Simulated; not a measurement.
# SnSi2H2Cl: results and run times by method

SnSi2H2Cl (SMILES [SiH+]=[SiH][Sn][Cl]) has 6 atoms, and is taken here with a charge of +1 and with spin multiplicity 1. A run at the r²SCAN-D4/def2-SVP level (90 basis functions) finished in 3.6 s, on 1 thread of an Arm Neoverse V2.

Neighbour distances: Sn–Cl 2.35 Å, Sn–Si 2.74 Å, Si–Si 2.23 Å, Si–H 1.49 to 1.66 Å. Single points, run with an electronic-structure code. Each one ran with 1 thread of an Arm Neoverse V2.
- r²SCAN-D4 (def2-SVP, 90 functions; no search from other starts; core potential): 3.6 s; energy −1254.03257 hartree, HOMO–LUMO gap 1.30 eV
- HF (STO-3G, 56 functions): 1.9 s; energy −6989.96272 hartree

No ratio is drawn from the two times, since the runs differ in settings.

The r²SCAN-D4/def2-SVP run was launched with `dft run input.yaml --threads 1 --pin off --max-ram 2610MiB --events-out events.jsonl --progress --plain --runs-dir runs`.

Times are wall-clock times, each measured once on a host shared with other jobs, which makes it rough. The program was a development build of December 2026, and later builds may differ in speed. Unless noted, its times include a search for a lower state from other starts. Results belong to these settings; their convergence is not shown here.
